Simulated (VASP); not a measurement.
# What PBE and r²SCAN cost for Li3GeN2

The system is a crystal of composition Li3GeN2. A run at the r²SCAN level (6 atoms, 12×12×6 k mesh) took 98 min in VASP, with 1 MPI rank on an AMD EPYC (Zen 5).

Cell: 6 atoms, space group Cm, edges of 5.007, 5.007 and 5.834 Å, angles of 120.9°, 120.9° and 35.3°, 11.86 Å³ per atom. Single points with forces and stress, computed with VASP 6.6.1. Settings: a 12×12×6 k mesh; no spin polarisation.

| Method | Basis | Gap (eV) | Pressure (GPa) | Largest force (eV/Å) | Wall time | Hardware |
| --- | --- | --- | --- | --- | --- | --- |
| PBE | PAW (Ge_d, Li_sv, N), 750 eV | none | −0.2 | 0.018 | 16 min | 1 MPI rank, Intel Xeon (Emerald Rapids) |
| r²SCAN | PAW (Ge_d, Li_sv, N), 830 eV | none | −2.4 | 0.385 | 98 min | 1 MPI rank, AMD EPYC (Zen 5) |

No cost ratio is given, since the runs differ in hardware and settings. The time of r²SCAN includes a first step with PBE, which took 18 min.

Each step of the r²SCAN run was launched with `mpirun -np 1 vasp_std > vasp.out`.

Times are wall-clock times, each measured once on a host shared with other jobs, which makes it rough. The results hold for the settings shown, and need not be converged.
